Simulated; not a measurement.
# The cost of calculations on LiSiNH2O

LiSiNH2O (SMILES N=[Si]1[Li-][OH+]1) has 6 atoms, and is taken here as neutral and with spin multiplicity 1. A run at the r²SCAN-D4/def2-SVP level (65 basis functions) needed 1.6 s, on 1 thread of an Arm Neoverse V2. Every run below took under ten seconds.

Neighbour distances include: Si–O 1.74 Å, Si–N 1.63 Å, Li–Si 2.42 Å, Li–O 1.90 Å. Single points, computed with an electronic-structure code. Hardware for each run: 1 thread of an Arm Neoverse V2.

| Method | Basis | Energy (hartree) | Wall time | Notes |
| --- | --- | --- | --- | --- |
| r²SCAN-D4 | def2-SVP (65 functions) | −427.93108 | 1.6 s | no search from other starts |
| HF | STO-3G (26 functions) | −421.66154 | 0.10 s |  |

No cost ratio is given, since the runs differ in settings.

The r²SCAN-D4/def2-SVP run was launched with `dft run input.yaml --threads 1 --pin off --max-ram 2610MiB --events-out events.jsonl --progress --plain --runs-dir runs`.

Each time is the wall time of a single run on a shared host, where other jobs can slow it. The program was a development build of December 2026, and later builds may differ in speed. Unless noted, its times include a search for a lower state from other starts. Results belong to these settings; their convergence is not shown here.
